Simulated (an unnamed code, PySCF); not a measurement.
How long does HSE06 take for C3H7O2?

C3H7O2 (SMILES C1C[OH+]CO1) has 12 atoms, and is taken here with a charge of +1 and with spin multiplicity 1. A run at the HSE06/def2-TZVP level (197 basis functions) needed 27 s in PySCF, on 1 thread of an Intel Xeon Platinum 8259CL (Cascade Lake).

Neighbour distances: C–O 1.33 to 1.58 Å, C–C 1.53 Å, O–H 0.97 Å, C–H 1.10 Å. Single points, run with PySCF 2.14.0 (with in-house routines). Settings: def2-TZVP (197 functions); density fitting. Hardware for each run: 1 thread of an Intel Xeon Platinum 8259CL (Cascade Lake).

Method            Energy (hartree)  HOMO–LUMO gap (eV)  Wall time
BLYP-D3(BJ)       −268.69502        6.13                26 s
OPBE              −268.64343        6.33                26 s
HF                −267.21714        16.21               2.7 s
CAM-B3LYP-D3(BJ)  −268.65645        11.27               12 s
HSE06             −268.48750        8.08                27 s
PBE0-D3(BJ)       −268.47134        8.87                10 s

At the same numerical settings on the same kind of machine, PBE0-D3(BJ) took about 0.40 times as long as BLYP-D3(BJ). A ratio under one can come from fewer iterations or a quieter host.

Another geometry was used too. Neighbour distances: C–O 1.35 to 1.52 Å, C–C 1.55 Å, O–H 0.98 Å, C–H 1.09 to 1.10 Å. Single point, computed with the unnamed code. Settings: def2-SVP (105 functions); no search from other starts. r²SCAN-D4 result: energy −268.30417 hartree.

The r²SCAN-D4/def2-SVP run was launched with:
    dft run input.yaml --threads 2 --pin off --max-ram 4350MiB --events-out events.jsonl --progress --plain --runs-dir runs

Times are wall-clock times, each measured once on a shared host, where other jobs can slow it. The unnamed code was a development build of December 2026. The results hold for the settings shown, and need not be converged.
